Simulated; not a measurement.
# Timings for COSi: PBE, CCSD(T) and more

COSi has 3 atoms, and is taken here with a charge of +1 and with spin multiplicity 2. A run at the CCSD(T)/def2-QZVPP level (184 basis functions) needed 57 s, on 4 threads of an Intel Xeon Platinum 8259CL (Cascade Lake). Every run below took under a minute.

Neighbour distances: Si–C 1.81 Å, C–O 1.15 Å. Single points, run with an electronic-structure code. Settings: unrestricted.

| Method | Basis | Energy (hartree) | Correlation energy (hartree) | Wall time | Hardware | Notes |
| --- | --- | --- | --- | --- | --- | --- |
| PBE | cc-pVDZ (46 functions) | −402.16458 | – | 2.5 s | 1 thread, Arm Neoverse V1 |  |
| r²SCAN | cc-pVDZ (46 functions) | −402.33999 | – | 7.5 s | 1 thread, Arm Neoverse V1 | also forces |
| HF | cc-pVDZ (46 functions) | −401.31321 | – | 1.1 s | 1 thread, Arm Neoverse V1 |  |
| B3LYP | cc-pVDZ (46 functions) | −402.44882 | – | 1.8 s | 1 thread, Arm Neoverse V1 |  |
| PBE0 | cc-pVDZ (46 functions) | −402.18046 | – | 1.8 s | 1 thread, Arm Neoverse V1 | also forces |
| r²SCAN0 | cc-pVDZ (46 functions) | −402.31374 | – | 3.5 s | 1 thread, Arm Neoverse V1 |  |
| B2PLYP | cc-pVDZ (46 functions) | −402.21721 | – | 3.3 s | 1 thread, Arm Neoverse V1 | 7 frozen orbitals |
| RPA@PBE | cc-pVDZ (46 functions) | −401.84741 | −0.56136 | 4.4 s | 1 thread, Arm Neoverse V1 | 7 frozen orbitals |
| CCSD(T) | def2-TZVPP (104 functions) | −401.82100 | −0.46361 | 18 s | 1 × NVIDIA H100 + 2 threads, AMD EPYC 7R13 (Zen 3) | 7 frozen orbitals |
| CCSD(T) | def2-QZVPP (184 functions) | −401.86122 | −0.49092 | 57 s | 4 threads, Intel Xeon Platinum 8259CL (Cascade Lake) | 7 frozen orbitals |
| CCSDT(Q) | cc-pVDZ (46 functions) | −401.70279 | −0.38957 | 36 s | 1 thread, Arm Neoverse V1 | 7 frozen orbitals |

No ratio to PBE/cc-pVDZ is drawn for the higher levels, because of different hardware or settings or searches for a lower state.

The CCSD(T)/def2-QZVPP run was launched with `dft run in.yaml --threads 4 --pin off --events-out ev --progress --plain --max-ram 9574MiB`.

Each time is the wall time of a single run on a shared host, where other jobs can slow it. Other jobs may have used the GPU too. The times of the program are those of a development build of December 2026. Unless noted, its times include a search for a lower state from other starts. Results belong to these settings; their convergence is not shown here.
